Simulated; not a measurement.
# Timings for ZnGeH3F: r²SCAN, CCSD(T) and more

ZnGeH3F (SMILES [F][Zn][GeH3]) has 6 atoms, and is taken here as neutral and with spin multiplicity 1. A run at the CCSD(T)/def2-TZVP level (145 basis functions) needed 97 s, on 1 thread of an Arm Neoverse V2.

Neighbour distances: Zn–Ge 2.37 Å, Zn–F 1.77 Å, Ge–H 1.54 Å. Single points, run with an electronic-structure code. Each run used 1 thread of an Arm Neoverse V2.
- PBE0 (def2-TZVPD, 172 functions; also forces): 9.6 s; energy −3957.52171 hartree, HOMO–LUMO gap 7.40 eV, dipole 2.53 D
- CCSD(T) (def2-TZVP, 145 functions; 15 frozen orbitals): 97 s; energy −3955.57684 hartree, correlation energy −1.14174 hartree

No cost ratio is given, since the runs differ in settings.

Another geometry was used too. Neighbour distances: Zn–Ge 2.34 Å, Zn–F 1.71 Å, Ge–H 1.49 to 1.50 Å. Single point, run with an electronic-structure code. Settings: def2-SVP (92 functions); no search from other starts. r²SCAN-D4 took 2.5 s on 1 thread of an Arm Neoverse V2. Result: energy −3957.40133 hartree.

The CCSD(T)/def2-TZVP run was launched with `dft run input.yaml --threads 1 --pin off --max-ram 2610MiB --events-out events.jsonl --progress --plain --runs-dir runs`.

Each time is the wall time of a single run on a host shared with other jobs, which makes it rough. The times of the program are those of a development build of December 2026. Unless noted, its times include a search for a lower state from other starts. Results belong to these settings; their convergence is not shown here.
